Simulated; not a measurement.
What PBE0 and CCSD(T) cost for C2BK

C2BK (SMILES [B]=C=[C-][K]) has 4 atoms, and is taken here with a charge of −1 and with spin multiplicity 2. A run at the CCSD(T)/def2-SVPD level (87 basis functions) needed 50 s, on 1 thread of an Intel Xeon at 2.5 GHz (Skylake/Cascade Lake). Every run below took under five minutes.

Neighbour distances: K–C 2.82 Å, C–C 1.26 Å, B–C 1.47 Å. Single points, computed with an electronic-structure code. Settings: unrestricted. Each run used 1 thread of an Intel Xeon at 2.5 GHz (Skylake/Cascade Lake).

Method   Basis                        Energy (hartree)  Correlation energy (hartree)  Wall time  Notes
PBE0     def2-TZVPD (147 functions)   −700.57970        –                             1.8 min    also forces
MP2      def2-TZVPPD (147 functions)  −700.01421        −0.52460                      92 s       8 frozen orbitals
CCSD(T)  def2-SVPD (87 functions)     −699.71464        −0.41345                      50 s       8 frozen orbitals

No ratio to PBE0/def2-TZVPD is drawn for MP2/def2-TZVPPD or CCSD(T)/def2-SVPD, since the runs differ in settings. The highest filled level lies above zero in at least one run, where the extra charge is then held only by the finite basis. ⟨S²⟩ of the unrestricted determinant reaches 0.93, against 0.75 for a pure spin state.

The CCSD(T)/def2-SVPD run was launched with:
    dft run input.yaml --threads 1 --pin off --max-ram 2610MiB --events-out events.jsonl --progress --plain --runs-dir runs

Times are wall-clock times, each measured once on a host shared with other jobs, which makes it rough. The times of the program are those of a development build of December 2026. Unless noted, its times include a search for a lower state from other starts. The results hold for the settings shown, and need not be converged.
